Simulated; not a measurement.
# What PBE and CCSD(T) cost for AgAsH3

AgAsH3 has 5 atoms, and is taken here with a charge of +1 and with spin multiplicity 1. A run at the CCSD(T)/def2-TZVPPD level (161 basis functions) took 19 s, on 2 threads of an Intel Xeon 6975P-C (Granite Rapids). Every run below took under a minute.

Neighbour distances: Ag–As 2.45 Å, Ag–H 2.10 to 2.11 Å, As–H 1.54 Å. Single points, computed with an electronic-structure code. Settings: def2-TZVPPD (161 functions); core potential. Each one ran with 2 threads of an Intel Xeon 6975P-C (Granite Rapids).

| Method | Energy (hartree) | Correlation energy (hartree) | HOMO–LUMO gap (eV) | Wall time | Notes |
| --- | --- | --- | --- | --- | --- |
| PBE-D4 | −2384.06111 | – | – | 1.1 s |  |
| r²SCAN-D4 | −2384.42743 | – | – | 2.2 s |  |
| B3LYP-D4 | −2384.48946 | – | – | 1.8 s |  |
| PBE0-D4 | −2384.11262 | – | 6.24 | 1.5 s |  |
| ωB97M-V | −2384.18639 | – | – | 4.7 s |  |
| CCSD(T) | −2382.76844 | −0.95939 | – | 19 s | 9 frozen orbitals |

On like hardware and at like settings, r²SCAN-D4 took about 1.9 times as long as PBE-D4, ωB97M-V about 4.1 times and CCSD(T) about 17 times.

The CCSD(T) run was launched with `dft run in.yaml --threads 2 --pin off --events-out ev --progress --plain --max-ram 5222MiB`.

Times are wall-clock times, each measured once on a host shared with other jobs, which makes it rough. The times of the program are those of a development build of December 2026. Unless noted, its times include a search for a lower state from other starts. The results hold for the settings shown, and need not be converged.
